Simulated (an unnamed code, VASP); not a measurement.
What PBE and G₀W₀@PBEsol cost for WS2

The system is a periodic cell of composition WS2. A run at the G₀W₀@PBEsol level (9 atoms, 6×6×1 k mesh) finished in 11 s in the unnamed code, on one NVIDIA H100 GPU and 2 threads of an AMD EPYC 7R13 (Zen 3).

Cell: 9 atoms, edges of 3.183, 3.183 and 28.532 Å, angles of 90°, 90° and 120°, 27.82 Å³ per atom. Single points, computed with the unnamed code. Settings: no spin polarisation.

Method       Basis        k mesh   Gap (eV)  Largest force (eV/Å)  Wall time  Hardware                                                 Notes
PBE          PAW, 420 eV  10×10×1  1.47      0.265                 43 s       4 threads, Intel Xeon at 2.5 GHz (Skylake/Cascade Lake)  also forces, stress, bands on a path and fields on a grid
r²SCAN       PAW, 500 eV  10×10×1  1.59      0.036                 77 s       4 threads, Intel Xeon at 2.5 GHz (Skylake/Cascade Lake)  also forces, stress, bands on a path and fields on a grid
HSE06        PAW, 420 eV  6×6×1    1.82      0.274                 38 s       1 × NVIDIA H100 + 2 threads, AMD EPYC 7R13 (Zen 3)       also forces, stress and bands on a path
HSE06        PAW, 420 eV  6×6×2    1.82      0.274                 43 s       1 × NVIDIA H100 + 2 threads, AMD EPYC 7R13 (Zen 3)       also forces, stress and fields on a grid
PBE0         PAW, 420 eV  6×6×1    2.47      0.259                 35 s       1 × NVIDIA H100 + 2 threads, AMD EPYC 7R13 (Zen 3)       also forces, stress and bands on a path
G₀W₀@PBEsol  PAW, 420 eV  6×6×1    1.81      –                     11 s       1 × NVIDIA H100 + 2 threads, AMD EPYC 7R13 (Zen 3)       485 empty bands; screening to 90 eV; contour deformation

No ratio to PBE is drawn for the higher levels, since the runs differ in hardware or settings. The 1.81 eV of G₀W₀@PBEsol is a quasiparticle gap; its starting point has 1.32 eV.

Starting cell: 9 atoms, space group P-6m2, edges of 3.183, 3.183 and 28.532 Å, angles of 90°, 90° and 120°, 27.82 Å³ per atom. Relaxations of cell and atoms, computed with the unnamed code. Settings: a 9×9×1 k mesh; no spin polarisation.

Method      Basis                         Relaxed volume (Å³/atom)  Gap (eV)  Wall time  Hardware
PBE-D3(BJ)  PAW (an earlier set), 420 eV  26.63                     1.26      14 s       4 threads, Intel Xeon Platinum 8488C (Sapphire Rapids)
r²SCAN      PAW (an earlier set), 500 eV  27.86                     1.50      10 s       8 threads, Intel Xeon 6975P-C (Granite Rapids)

No ratio is drawn from the two times, since the runs differ in hardware and settings.

Another cell: 3 atoms, space group P-6m2, edges of 3.145, 3.145 and 18.000 Å, angles of 90°, 90° and 120°, 51.41 Å³ per atom. Single points with forces and stress, computed with VASP 6.6.1. Settings: a 9×9×1 k mesh; no spin polarisation.

Method  Basis                  Gap (eV)  Largest force (eV/Å)  Hardware                                                                   Notes
PBEsol  PAW (S, W_sv), 500 eV  1.94      0.020                 1 MPI rank, AMD EPYC 7R43 (Zen 3)
r²SCAN  PAW (S, W_sv), 520 eV  2.08      0.114                 1 MPI rank, Intel Xeon Platinum 8259CL (Cascade Lake)                      also fields on a grid
HSE06   PAW (S, W_sv), 520 eV  2.45      0.168                 1 × NVIDIA H100 + 1 MPI rank, Intel Xeon Platinum 8481C (Sapphire Rapids)

Each step of the HSE06 (VASP) run was launched with:
    mpirun -np 1 vasp_std > vasp.out

Times are wall-clock times, each measured once on a host shared with other jobs, which makes it rough. Other jobs may have used the GPU too. The times of the unnamed code are those of a development build of December 2026. Gaps are read on the k mesh, which can miss the band edges. The results hold for the settings shown, and need not be converged.
